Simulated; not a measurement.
# Timings for AlNHOCl: HF and r²SCAN

AlNHOCl (SMILES [Cl][AlH-]1[N]=[O+]1) has 5 atoms, and is taken here as neutral and with spin multiplicity 1. A run at the r²SCAN-D4/def2-SVP level (69 basis functions) needed 1.7 s, on 1 thread of an Arm Neoverse V2. Every run below took under ten seconds.

Neighbour distances include: Al–Cl 2.02 Å, Al–O 1.87 Å, Al–N 1.88 Å, N–O 1.26 Å. Single points, run with an electronic-structure code. Hardware for each run: 1 thread of an Arm Neoverse V2.

| Method | Basis | Energy (hartree) | HOMO–LUMO gap (eV) | Wall time | Notes |
| --- | --- | --- | --- | --- | --- |
| r²SCAN-D4 | def2-SVP (69 functions) | −832.74072 | 0.95 | 1.7 s | no search from other starts |
| HF | STO-3G (29 functions) | −821.80586 | – | 0.14 s |  |

No ratio is drawn from the two times, since the runs differ in settings.

The r²SCAN-D4/def2-SVP run was launched with `dft run input.yaml --threads 1 --pin off --max-ram 2610MiB --events-out events.jsonl --progress --plain --runs-dir runs`.

Times are wall-clock times, each measured once on a shared host, where other jobs can slow it. The program was a development build of December 2026, and later builds may differ in speed. Unless noted, its times include a search for a lower state from other starts. The results hold for the settings shown, and need not be converged.
